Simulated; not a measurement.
Timings for Be7O7: PBE, CCSD(T) and more

Be7O7 has 14 atoms, and is taken here as neutral and with spin multiplicity 1. A run at the CCSD(T)/def2-SVP level (161 basis functions) finished in 2.1 min, on 4 threads of an Arm Neoverse V2, building on an earlier run. Every run below took under five minutes.

Neighbour distances: Be–O 1.43 Å. Single points, computed with an electronic-structure code. Settings: no search from other starts. Hardware for each run: 4 threads of an Arm Neoverse V2.

Method        Basis                      Energy (hartree)  Correlation energy (hartree)  HOMO–LUMO gap (eV)  Wall time  Notes
PBE-D4        def2-TZVP (350 functions)  −630.18327        –                             5.25                5.0 s      started from an earlier run; also forces
r²SCAN-D4     def2-TZVP (350 functions)  −630.63896        –                             6.02                8.0 s      started from an earlier run
HF            STO-3G (70 functions)      −619.14302        –                             16.16               0.55 s
CAM-B3LYP-D4  def2-TZVP (350 functions)  −630.74373        –                             9.58                9.0 s      started from an earlier run
PBE0-D4       def2-TZVP (350 functions)  −630.20506        –                             7.47                9.0 s      started from an earlier run
r²SCANh-D4    def2-TZVP (350 functions)  −630.60420        –                             6.80                11 s       started from an earlier run
MP2           def2-TZVP (350 functions)  −629.78181        −2.08921                      –                   9.5 s      7 frozen orbitals; started from an earlier run
RPA@PBE       def2-TZVP (350 functions)  −630.79539        −3.21527                      –                   15 s       7 frozen orbitals; started from an earlier run
CCSD(T)       def2-SVP (161 functions)   −628.40479        −1.50378                      –                   2.1 min    7 frozen orbitals; started from an earlier run

No ratio to PBE-D4/def2-TZVP is drawn for the higher levels, since the runs differ in settings.

The CCSD(T)/def2-SVP run was launched with:
    dft run in.yaml --threads 4 --pin off --events-out ev --progress --plain --max-ram 4787MiB

Each time is the wall time of a single run on a shared host, where other jobs can slow it. The times of the program are those of a development build of December 2026. The results hold for the settings shown, and need not be converged.
